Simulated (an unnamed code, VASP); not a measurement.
The cost of calculations on Rb2O

The system is a crystal of composition Rb2O. A run at the G₀W₀@PBE level (3 atoms, 4×4×4 k mesh) took 78 s in the unnamed code, on 2 threads of an AMD EPYC 9R45 (Zen 5).

Cell: 3 atoms, space group Fm-3m, edges of 4.773 Å, angles of 60°, 25.62 Å³ per atom. Single points, computed with the unnamed code. Settings: a 4×4×4 k mesh; no spin polarisation.

Method      Basis        Gap (eV)  Pressure (GPa)  Wall time  Hardware                                            Notes
PBE         PAW, 420 eV  1.49      1.4             0.30 s     4 threads, AMD EPYC 9R45 (Zen 5)                    also forces and stress
r²SCAN      PAW, 500 eV  1.82      0.0             0.98 s     4 threads, Arm Neoverse V2                          also forces, stress and fields on a grid
HSE06       PAW, 420 eV  2.68      0.3             4.5 s      4 threads, AMD EPYC 9R45 (Zen 5)                    also forces, stress and fields on a grid
HSE06       PAW, 420 eV  2.68      0.3             30 s       1 × NVIDIA H100 + 2 threads, AMD EPYC 7R13 (Zen 3)  also forces, stress and bands on a path
G₀W₀@HSE06  PAW, 420 eV  3.18      –               53 s       2 threads, AMD EPYC 9R45 (Zen 5)                    289 empty bands; screening to 140 eV; contour deformation
G₀W₀@LDA    PAW, 420 eV  2.54      –               20 s       2 threads, AMD EPYC 9R45 (Zen 5)                    289 empty bands; screening to 140 eV; contour deformation
G₀W₀@PBE    PAW, 420 eV  2.56      –               78 s       2 threads, AMD EPYC 9R45 (Zen 5)                    531 empty bands; screening to 210 eV; contour deformation

No ratio to PBE is drawn for the higher levels, since the runs differ in hardware or settings. From PBE to HSE06 (CPU) the gap goes from 1.49 to 2.68 eV. The 3.18 eV of G₀W₀@HSE06 is a quasiparticle gap; its starting point has 2.68 eV. A busy host probably lengthened the run of HSE06 (GPU).

The starting cell is the same as above. Relaxation of cell and atoms, computed with VASP 6.6.1. Settings: plane waves to 600 eV with PAW (O, Rb_sv); a 4×4×4 k mesh; no spin polarisation. HSE06 result: relaxed volume 25.98 Å³/atom, gap 2.63 eV.

Starting cell: 6 atoms, edges of 4.834, 4.881 and 8.395 Å, angles of 90°, 125.1° and 90°, 27.01 Å³ per atom. Relaxations of cell and atoms, run with the unnamed code. Settings: a 6×6×4 k mesh; no spin polarisation. Each one ran with 4 threads of an Arm Neoverse V2.

Method  Basis        Relaxed volume (Å³/atom)  Gap (eV)  Wall time
PBEsol  PAW, 420 eV  24.96                     1.48      20 s
r²SCAN  PAW, 500 eV  25.61                     1.82      38 s

No ratio is drawn from the two times, since the runs differ in settings.

The G₀W₀@PBE run was launched with:
    dft run input.yaml --threads 2 --pin off --max-ram 3686MiB --backend cpu --events-out ev --progress --plain --runs-dir out

Each time is the wall time of a single run on a shared host, where other jobs can slow it. Other jobs may have used the GPU too. The unnamed code was a development build of December 2026, and later builds may differ in speed. Gaps are read on the k mesh, which can miss the band edges. The results hold for the settings shown, and need not be converged.
